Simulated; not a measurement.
The cost of calculations on AlNH2O

AlNH2O has 5 atoms, and is taken here as neutral and with spin multiplicity 1. A run at the CCSD(T)/def2-TZVPP level (132 basis functions) finished in 1.2 s, on 8 threads of an Intel Xeon 6975P-C (Granite Rapids). Every run below took under ten seconds.

Neighbour distances: Al–O 1.67 Å, Al–N 1.67 Å, O–H 0.95 Å, N–H 1.01 Å. The geometry need not be a minimum. Single points, run with an electronic-structure code. Each one ran with 8 threads of an Intel Xeon 6975P-C (Granite Rapids).

Method     Basis                       Energy (hartree)  Correlation energy (hartree)  HOMO–LUMO gap (eV)  Wall time  Notes
BLYP-D4    def2-TZVPP (132 functions)  −373.67520        –                             –                   0.25 s
PBE-D4     def2-TZVPP (132 functions)  −373.40562        –                             –                   0.20 s
B97M-V     def2-TZVPP (132 functions)  −373.58514        –                             –                   0.55 s
r²SCAN-D4  def2-TZVPP (132 functions)  −373.58753        –                             –                   0.40 s
B3LYP-D4   def2-TZVPP (132 functions)  −373.70906        –                             –                   0.30 s
PBE0-D4    def2-TZVPP (132 functions)  −373.41900        –                             4.36                0.25 s
ωB97M-V    def2-TZVPP (132 functions)  −373.62359        –                             –                   0.65 s
PBE-QIDH   def2-TZVPP (132 functions)  −373.31160        –                             –                   0.45 s     7 frozen orbitals
MP2        def2-QZVPP (244 functions)  −373.04231        −0.57545                      –                   1.1 s      7 frozen orbitals
RPA@PBE    def2-TZVPP (132 functions)  −373.23967        −0.82405                      –                   0.55 s     7 frozen orbitals
CCSD(T)    def2-TZVPP (132 functions)  −373.01393        −0.56109                      –                   1.2 s      7 frozen orbitals

No ratio to PBE-D4/def2-TZVPP is drawn for the higher levels, because of different settings or a very short run.

The CCSD(T)/def2-TZVPP run was launched with:
    dft run in.yaml --threads 8 --pin off --events-out ev --progress --plain --max-ram 19148MiB

Each time is the wall time of a single run on a shared host, where other jobs can slow it. The times of the program are those of a development build of December 2026. Unless noted, its times include a search for a lower state from other starts. Results belong to these settings; their convergence is not shown here.
